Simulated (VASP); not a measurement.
# Timings for UB2: PBE, r²SCAN and more

The system is a crystal of composition UB2. A run at the r²SCAN level (3 atoms, 8×8×7 k mesh) finished in 6.3 min in VASP, with 1 MPI rank on an AMD EPYC 7R13 (Zen 3). Every run below took under ten minutes.

Cell: 3 atoms, space group P6/mmm, edges of 3.083, 3.083 and 4.021 Å, angles of 90°, 90° and 120°, 11.03 Å³ per atom. Single points with forces and stress, run with VASP 6.6.1. Settings: plane waves to 500 eV with PAW (B, U); a 12×12×8 k mesh. Hardware for each run: 1 MPI rank on an Intel Xeon Platinum 8375C (Ice Lake).

| Method | Gap (eV) | Pressure (GPa) | Wall time | Notes |
| --- | --- | --- | --- | --- |
| PBE | none | −0.3 | 36 s | no spin polarisation |
| PBEsol | none | −6.1 | 1.8 min | spin-polarised; also populations and fields on a grid |

No cost ratio is given, since the runs differ in settings.

Another cell: 3 atoms, space group P6/mmm, edges of 3.590, 3.590 and 3.433 Å, angles of 90°, 90° and 60°, 12.77 Å³ per atom. Single point with forces and stress, computed with VASP 6.6.1. Settings: plane waves to 800 eV with PAW (B, U); an 8×8×7 k mesh; no spin polarisation. r²SCAN took 6.3 min with 1 MPI rank on an AMD EPYC 7R13 (Zen 3). Result: no gap, pressure −13.5 GPa.

The time of r²SCAN includes a first step with PBE, which took 60 s. A busy host probably lengthened the run of r²SCAN.

Each step of the r²SCAN run was launched with `mpirun -np 1 vasp_std > vasp.out`.

Each time is the wall time of a single run on a shared host, where other jobs can slow it. Some runs may not have reached the lowest state. The results hold for the settings shown, and need not be converged.
